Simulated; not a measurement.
# What PBE0 and CCSD(T) cost for GeNHOBrF

GeNHOBrF (SMILES [F][Ge-2][Br].[NH+]#[O+]) has 6 atoms, and is taken here as neutral and with spin multiplicity 1. A run at the CCSD(T)/def2-SVP level (111 basis functions) took 23 s, on 2 threads of an Arm Neoverse V1. Every run below took under a minute.

Neighbour distances: Ge–Br 2.41 Å, Ge–F 1.80 Å, N–O 1.21 Å, N–H 1.06 Å. No bond of normal length joins GeBrF and NHO, which come within 1.84 Å. Single points, run with an electronic-structure code. Hardware for each run: 2 threads of an Arm Neoverse V1.
- PBE0 (def2-TZVPD, 237 functions; also forces): 15 s; energy −4880.88250 hartree, HOMO–LUMO gap 3.76 eV, dipole 2.21 D
- MP2 (def2-TZVPP, 203 functions; 21 frozen orbitals): 9.9 s; energy −4878.39420 hartree, correlation energy −1.19130 hartree
- CCSD(T) (def2-SVP, 111 functions; 21 frozen orbitals): 23 s; energy −4877.34795 hartree, correlation energy −1.01526 hartree

No ratio to PBE0/def2-TZVPD is drawn for MP2/def2-TZVPP or CCSD(T)/def2-SVP, since the runs differ in settings.

The CCSD(T)/def2-SVP run was launched with `dft run input.yaml --threads 2 --pin off --max-ram 4350MiB --events-out events.jsonl --progress --plain --runs-dir runs`.

Times are wall-clock times, each measured once on a shared host, where other jobs can slow it. The times of the program are those of a development build of December 2026. Unless noted, its times include a search for a lower state from other starts. Results belong to these settings; their convergence is not shown here.
